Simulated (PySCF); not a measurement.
# C6H3BrS3 at 2 levels of theory: results, times and hardware

C6H3BrS3 (SMILES Sc1c(Br)sc2ccsc12) has 13 atoms, and is taken here as neutral and with spin multiplicity 1. A run at the B3LYP/def2-SVP level (185 basis functions) needed 15 s in PySCF, on 1 thread of an AMD EPYC 7B13 (Zen 3). Every run below took under a minute.

Neighbour distances include: C–Br 1.88 Å, C–S 1.73 to 1.76 Å, C–C 1.36 to 1.41 Å, S–H 1.33 Å. Single point, run with PySCF 2.14.0 (with in-house routines). Settings: def2-SVP (185 functions); density fitting. B3LYP took 15 s on 1 thread of an AMD EPYC 7B13 (Zen 3). Result: energy −3998.36234 hartree, HOMO–LUMO gap 4.62 eV, dipole 2.26 D.

The geometry is the same as above. NMR calculation, run with PySCF 2.14.0 (with in-house routines). Settings: pcSseg-1 (230 functions); density fitting. KT2 took 57 s on 1 thread of an AMD EPYC 7B13 (Zen 3). Result: mean C shielding 62.4 ppm, mean H shielding 25.69 ppm, HOMO–LUMO gap 3.29 eV.

Times are wall-clock times, each measured once on a host shared with other jobs, which makes it rough. Results belong to these settings; their convergence is not shown here.
